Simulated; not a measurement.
# The cost of calculations on Zr2Zn30Se32

The system is a supercell of composition Zr2Zn30Se32. A run at the HSE06 level (64 atoms, 1×1×1 shifted k mesh) took 58 s, on one NVIDIA GB200 GPU and 8 threads of an Arm Neoverse V2. Every run below took under a minute.

Cell: 64 atoms, edges of 11.267 Å, angles of 90°, 22.35 Å³ per atom. Single points with forces, populations and analysis of states, run with an electronic-structure code. Settings: a 1×1×1 shifted k mesh; no spin polarisation; symmetry off. Hardware for each run: one NVIDIA GB200 GPU and 8 threads of an Arm Neoverse V2.

| Method | Basis | Gap (eV) | Largest force (eV/Å) | Wall time |
| --- | --- | --- | --- | --- |
| r²SCAN | PAW, 500 eV | 0.10 | 0.173 | 5.4 s |
| HSE06 | PAW, 420 eV | 0.71 | 0.245 | 58 s |

No cost ratio is given, since the runs differ in settings.

The HSE06 run was launched with `dft run in.yaml --threads 8 --pin off --max-ram 118750MiB --runs-dir r --events-out ev --progress --plain --backend cuda --devices 0, --max-vram 170GiB`.

Times are wall-clock times, each measured once on a host shared with other jobs, which makes it rough. Other jobs may have used the GPU too. The times of the program are those of a development build of December 2026. Gaps lie between the cell's highest filled and lowest empty level on the k mesh. The results hold for the settings shown, and need not be converged.
